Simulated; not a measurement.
# Rb2HOBr at 2 levels of theory: results, times and hardware

The system is a periodic cell of composition Rb2HOBr. A run at the HSE06 level (10 atoms, 4×4×2 k mesh) needed 2.8 min, on 2 threads of an AMD EPYC 7B13 (Zen 3). Every run below took under five minutes.

Starting cell: 10 atoms, space group P1, edges of 6.922, 4.453 and 8.927 Å, angles of 90°, 108.2° and 90°, 26.14 Å³ per atom. Relaxation of cell and atoms, computed with an electronic-structure code. Settings: plane waves to 420 eV with PAW; a 4×4×2 k mesh; no spin polarisation. PBE-D3(BJ) took 59 s on 2 threads of an AMD EPYC 7B13 (Zen 3). Result: relaxed volume 25.97 Å³/atom, gap 3.48 eV.

Another cell: 10 atoms, space group P2_1/m, edges of 6.922, 4.453 and 8.927 Å, angles of 90°, 108.2° and 90°, 26.14 Å³ per atom. Single point with forces and stress, computed with an electronic-structure code. Settings: plane waves to 420 eV with PAW; a 4×4×2 k mesh; no spin polarisation. HSE06 took 2.8 min on 2 threads of an AMD EPYC 7B13 (Zen 3). Result: gap 4.95 eV, pressure 0.3 GPa, largest force 0.578 eV/Å.

The forces show that the atoms are well away from equilibrium.

The HSE06 run was launched with `dft run input.yaml --threads 2 --pin off --max-ram 5120MiB --backend cpu --events-out ev --progress --plain --runs-dir out`.

Times are wall-clock times, each measured once on a shared host, where other jobs can slow it. The program was a development build of December 2026, and later builds may differ in speed. Gaps are read on the k mesh, which can miss the band edges. Results belong to these settings; their convergence is not shown here.
